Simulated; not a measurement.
# What PBE and MP2 cost for Sr6S5

Sr6S5 has 11 atoms, and is taken here with a charge of +1 and with spin multiplicity 4, which need not be its ground state. A run at the MP2/def2-SVP level (228 basis functions) took 56 s, on 4 threads of an Intel Xeon at 2.5 GHz, building on an earlier run.

Neighbour distances: Sr–Sr 3.63 to 4.76 Å, Sr–S 2.79 to 3.04 Å. Single points, run with an electronic-structure code. Settings: unrestricted; no search from other starts; core potential; started from an earlier run. Each run used 4 threads of an Intel Xeon at 2.5 GHz.

| Method | Basis | Energy (hartree) | Correlation energy (hartree) | Wall time | Notes |
| --- | --- | --- | --- | --- | --- |
| PBE-D4 | def2-TZVP (383 functions) | −2174.94049 | – | 56 s |  |
| r²SCAN-D4 | def2-TZVP (383 functions) | −2175.74854 | – | 2.5 min |  |
| HF | def2-TZVP (383 functions) | −2170.36618 | – | 1.8 min |  |
| PBE0-D4 | def2-TZVP (383 functions) | −2175.06232 | – | 1.7 min |  |
| MP2 | def2-SVP (228 functions) | −2170.79439 | −1.11741 | 56 s | 25 frozen orbitals |

No ratio to PBE-D4/def2-TZVP is drawn for r²SCAN-D4/def2-TZVP, PBE0-D4/def2-TZVP or MP2/def2-SVP, because of different settings or a start from an earlier run.

The MP2/def2-SVP run was launched with `dft run in.yaml --threads 4 --pin off --events-out ev --progress --plain --max-ram 6963MiB`.

Times are wall-clock times, each measured once on a shared host, where other jobs can slow it. The program was a development build of December 2026, and later builds may differ in speed. Results belong to these settings; their convergence is not shown here.
